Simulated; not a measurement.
# Timings for C5H9AlN2: r²SCAN, CCSD(T) and more

C5H9AlN2 (SMILES CC#CC1C[NH][AlH][NH]1) has 17 atoms, and is taken here as neutral and with spin multiplicity 1. A run at the CCSD(T)/def2-SVP level (161 basis functions) finished in 59 s, on 4 threads of an Arm Neoverse V1. Every run below took under a minute.

Neighbour distances include: Al–N 1.79 Å, C–N 1.46 to 1.47 Å, C–C 1.21 to 1.56 Å, Al–H 1.57 Å. Single points, computed with an electronic-structure code. Hardware for each run: 4 threads of an Arm Neoverse V1.
- MP2 (def2-TZVPP, 385 functions; 12 frozen orbitals): 15 s; energy −546.80620 hartree, correlation energy −1.29988 hartree
- CCSD(T) (def2-SVP, 161 functions; 12 frozen orbitals): 59 s; energy −546.24368 hartree, correlation energy −1.16404 hartree

No cost ratio is given, since the runs differ in settings.

Another geometry was used too. Neighbour distances include: Al–N 1.78 Å, C–N 1.47 Å, C–C 1.20 to 1.55 Å, Al–H 1.51 Å. Single point, computed with an electronic-structure code. Settings: def2-SVP (161 functions); no search from other starts. r²SCAN-D4 took 2.7 s on 4 threads of an Arm Neoverse V1. Result: energy −547.34984 hartree.

The CCSD(T)/def2-SVP run was launched with `dft run input.yaml --threads 4 --pin off --max-ram 7830MiB --events-out events.jsonl --progress --plain --runs-dir runs`.

Each time is the wall time of a single run on a host shared with other jobs, which makes it rough. The program was a development build of December 2026, and later builds may differ in speed. Unless noted, its times include a search for a lower state from other starts. The results hold for the settings shown, and need not be converged.
